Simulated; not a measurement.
# The cost of calculations on CH4NaOSb

CH4NaOSb has 8 atoms, and is taken here as neutral and with spin multiplicity 1. A run at the r²SCAN-D4/def2-SVP level (89 basis functions) needed 8.4 s, on 1 thread of an AMD EPYC (Zen 3). Every run below took under ten seconds.

Neighbour distances include: Na–Sb 3.02 Å, Sb–O 2.01 Å, C–Sb 2.11 Å, Na–O 2.06 Å. Single points, run with an electronic-structure code. Each one ran with 1 thread of an AMD EPYC (Zen 3).
- r²SCAN-D4 (def2-SVP, 89 functions; no search from other starts; core potential): 8.4 s; energy −518.02301 hartree
- HF (STO-3G, 50 functions): 2.5 s; energy −6524.63467 hartree

No ratio is drawn from the two times, since the runs differ in settings.

The r²SCAN-D4/def2-SVP run was launched with `dft run input.yaml --threads 1 --pin off --max-ram 2610MiB --events-out events.jsonl --progress --plain --runs-dir runs`.

Each time is the wall time of a single run on a host shared with other jobs, which makes it rough. The times of the program are those of a development build of December 2026. Unless noted, its times include a search for a lower state from other starts. The results hold for the settings shown, and need not be converged.
